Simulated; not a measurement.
# SnC at 8 levels of theory: results, times and hardware

The system is a crystal of composition SnC. A run at the G₀W₀@PBE level (4 atoms, 6×6×4 k mesh) took 1.8 min, on one NVIDIA H100 GPU and 2 threads of an AMD EPYC 7R13 (Zen 3). Every run below took under five minutes.

Cell: 4 atoms, space group P6_3mc, edges of 3.565, 3.565 and 5.836 Å, angles of 90°, 90° and 120°, 16.05 Å³ per atom. Single points, run with an electronic-structure code. Settings: no spin polarisation.

| Method | Basis | k mesh | Gap (eV) | Pressure (GPa) | Largest force (eV/Å) | Wall time | Hardware | Notes |
| --- | --- | --- | --- | --- | --- | --- | --- | --- |
| PBE | PAW, 420 eV | 6×6×4 | 0.94 | 2.9 | 0.002 | 1.8 s | 4 threads, Arm Neoverse N1 | also forces and stress |
| r²SCAN | PAW, 500 eV | 9×9×4 | 1.16 | 0.0 | 0.000 | 6.1 s | 2 threads, Arm Neoverse V1 | also forces and stress |
| HSE06 | PAW, 420 eV | 6×6×4 | 1.76 | −1.7 | 0.014 | 75 s | 2 threads, Arm Neoverse V2 | also forces, stress and bands on a path |
| PBE0 | PAW, 420 eV | 6×6×4 | 2.42 | −1.9 | 0.013 | 75 s | 2 threads, Arm Neoverse V2 | also forces, stress and bands on a path |
| G₀W₀@HSE06 | PAW, 420 eV | 6×6×4 | 1.85 | – | – | 91 s | 1 × NVIDIA H100 + 2 threads, AMD EPYC 7R13 (Zen 3) | 352 empty bands; screening to 180 eV; contour deformation |
| G₀W₀@PBE | PAW, 420 eV | 6×6×4 | 1.44 | – | – | 1.8 min | 1 × NVIDIA H100 + 2 threads, AMD EPYC 7R13 (Zen 3) | 683 empty bands; screening to 260 eV; contour deformation |
| G₀W₀@PBE0 | PAW, 420 eV | 6×6×4 | 2.01 | – | – | 2.7 min | 1 × NVIDIA H100 + 2 threads, AMD EPYC 7R13 (Zen 3) | 352 empty bands; screening to 180 eV; contour deformation |

No ratio to PBE is drawn for the higher levels, since the runs differ in hardware and settings. From PBE to HSE06 the gap goes from 0.94 to 1.76 eV. The 1.85 eV of G₀W₀@HSE06 is a quasiparticle gap; its starting point has 1.76 eV.

Starting cell: 4 atoms, space group P6_3mc, edges of 3.591, 3.591 and 5.879 Å, angles of 90°, 90° and 120°, 16.42 Å³ per atom. Relaxations of cell and atoms, computed with an electronic-structure code. Settings: a 12×12×4 k mesh; no spin polarisation. Hardware for each run: 2 threads of an Arm Neoverse V2.

| Method | Basis | Relaxed volume (Å³/atom) | Gap (eV) | Wall time |
| --- | --- | --- | --- | --- |
| PBEsol | PAW, 420 eV | 15.91 | 0.97 | 21 s |
| r²SCAN | PAW, 500 eV | 16.05 | 1.16 | 26 s |

No ratio is drawn from the two times, since the runs differ in settings.

The r²SCAN (relaxation) run was launched with `dft run input.yaml --threads 2 --pin off --max-ram 2211MiB --backend cpu --events-out ev --progress --plain --runs-dir out`.

Each time is the wall time of a single run on a host shared with other jobs, which makes it rough. Other jobs may have used the GPU too. The program was a development build of December 2026, and later builds may differ in speed. Gaps are read on the k mesh, which can miss the band edges. Results belong to these settings; their convergence is not shown here.
